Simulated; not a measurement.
# C5H3 at 4 levels of theory: results, times and hardware

C5H3 (SMILES [CH]=C=CC#C) has 8 atoms, and is taken here as neutral and with spin multiplicity 2. A run at the CCSD(T)/def2-SVP level (85 basis functions) needed 23 s, on 2 threads of an Intel Xeon at 2.5 GHz (Skylake/Cascade Lake). Every run below took under a minute.

Neighbour distances: C–C 1.22 to 1.39 Å, C–H 1.07 to 1.10 Å. Single points, run with an electronic-structure code. Settings: unrestricted. Hardware for each run: 2 threads of an Intel Xeon at 2.5 GHz (Skylake/Cascade Lake).

| Method | Basis | Energy (hartree) | Correlation energy (hartree) | Dipole (D) | Wall time | Notes |
| --- | --- | --- | --- | --- | --- | --- |
| PBE0 | def2-TZVPD (212 functions) | −191.98355 | – | 0.05 | 16 s | also forces |
| MP2 | def2-TZVPP (197 functions) | −191.70025 | −0.69551 | – | 9.6 s | 5 frozen orbitals |
| CCSD(T) | def2-SVP (85 functions) | −191.44923 | −0.65787 | – | 23 s | 5 frozen orbitals |

No ratio to PBE0/def2-TZVPD is drawn for MP2/def2-TZVPP or CCSD(T)/def2-SVP, since the runs differ in settings. ⟨S²⟩ of the unrestricted determinant reaches 1.19, against 0.75 for a pure spin state.

Another geometry was used too. Neighbour distances: C–C 1.21 to 1.38 Å, C–H 1.05 to 1.08 Å. Single point, computed with an electronic-structure code. Settings: def2-SVP (85 functions); unrestricted; no search from other starts. r²SCAN-D4 took 3.3 s on 2 threads of an Intel Xeon at 2.5 GHz (Skylake/Cascade Lake). Result: energy −191.89262 hartree.

The CCSD(T)/def2-SVP run was launched with `dft run input.yaml --threads 2 --pin off --max-ram 4350MiB --events-out events.jsonl --progress --plain --runs-dir runs`.

Times are wall-clock times, each measured once on a host shared with other jobs, which makes it rough. The times of the program are those of a development build of December 2026. Unless noted, its times include a search for a lower state from other starts. The results hold for the settings shown, and need not be converged.
